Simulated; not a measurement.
# BPH4F2: results and run times by method

BPH4F2 has 8 atoms, and is taken here as neutral and with spin multiplicity 1. A geometry optimisation at the B3LYP/def2-SVP level (80 basis functions) needed 43 s, on 1 thread of an Arm Neoverse V1. Every run below took under a minute.

Neighbour distances at the start: B–F 1.32 Å, P–H 1.42 to 1.43 Å, B–H 1.19 Å. No bond of normal length joins BHF2 and PH3, which come within 1.87 Å. Geometry optimisation, computed with an electronic-structure code. Settings: def2-SVP (80 functions). B3LYP took 43 s on 1 thread of an Arm Neoverse V1. Result: energy −568.13445 hartree, dipole 1.01 D.

Neighbour distances at the start: B–F 1.33 Å, P–H 1.43 to 1.44 Å, B–H 1.20 Å. No bond of normal length joins BHF2 and PH3, which come within 1.87 Å. Geometry optimisation, run with an electronic-structure code. Settings: def2-SVP (80 functions). PBE-D4 took 32 s on 1 thread of an Arm Neoverse V2. Result: energy −567.70768 hartree, dipole 0.83 D.

The B3LYP run was launched with `dft run input.yaml --threads 1 --pin off --max-ram 2048MiB --backend cpu --events-out ev --progress --plain --runs-dir out`.

Each time is the wall time of a single run on a host shared with other jobs, which makes it rough. The program was a development build of December 2026, and later builds may differ in speed. Unless noted, its times include a search for a lower state from other starts. The results hold for the settings shown, and need not be converged.
